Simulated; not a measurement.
# The cost of calculations on CH2AlCl

CH2AlCl has 5 atoms, and is taken here as neutral and with spin multiplicity 1. A run at the CCSD(T)/def2-TZVPP level (143 basis functions) took 3.2 s, on 8 threads of an Arm Neoverse V1. Every run below took under ten seconds.

Neighbour distances: Al–Cl 2.08 Å, Al–C 1.81 Å, C–H 1.09 Å. The geometry need not be a minimum. Single points, run with an electronic-structure code. Each run used 8 threads of an Arm Neoverse V1.

| Method | Basis | Energy (hartree) | Correlation energy (hartree) | HOMO–LUMO gap (eV) | Wall time | Notes |
| --- | --- | --- | --- | --- | --- | --- |
| LDA | def2-TZVPP (143 functions) | −739.04663 | – | – | 0.40 s |  |
| PBE-D4 | def2-TZVPP (143 functions) | −741.58356 | – | – | 0.50 s |  |
| B97M-V | def2-TZVPP (143 functions) | −741.78184 | – | – | 1.6 s |  |
| r²SCAN-D4 | def2-TZVPP (143 functions) | −741.87582 | – | – | 1.1 s |  |
| B3LYP-D4 | def2-TZVPP (143 functions) | −742.00279 | – | – | 0.60 s |  |
| PBE0-D4 | def2-TZVPP (143 functions) | −741.64236 | – | 3.73 | 0.65 s |  |
| ωB97M-V | def2-TZVPP (143 functions) | −741.89643 | – | – | 1.9 s |  |
| PBE-QIDH | def2-TZVPP (143 functions) | −741.45895 | – | – | 0.96 s | 11 frozen orbitals |
| MP2 | def2-QZVPP (257 functions) | −740.94795 | −0.46705 | – | 2.5 s | 11 frozen orbitals |
| RPA@PBE | def2-TZVPP (143 functions) | −741.15340 | −0.72827 | – | 1.1 s | 11 frozen orbitals |
| CCSD(T) | def2-TZVPP (143 functions) | −740.94447 | −0.48490 | – | 3.2 s | 11 frozen orbitals |

With matching settings and hardware, ωB97M-V/def2-TZVPP took about 1.3 times as long as B97M-V/def2-TZVPP, RPA@PBE/def2-TZVPP about 0.68 times and CCSD(T)/def2-TZVPP about 2.0 times. A ratio under one can come from fewer iterations or a quieter host. No ratio to B97M-V/def2-TZVPP is drawn for the other higher levels, because of different settings or a very short run.

The CCSD(T)/def2-TZVPP run was launched with `dft run in.yaml --threads 8 --pin off --events-out ev --progress --plain --max-ram 19148MiB`.

Each time is the wall time of a single run on a host shared with other jobs, which makes it rough. The times of the program are those of a development build of December 2026. Unless noted, its times include a search for a lower state from other starts. Results belong to these settings; their convergence is not shown here.
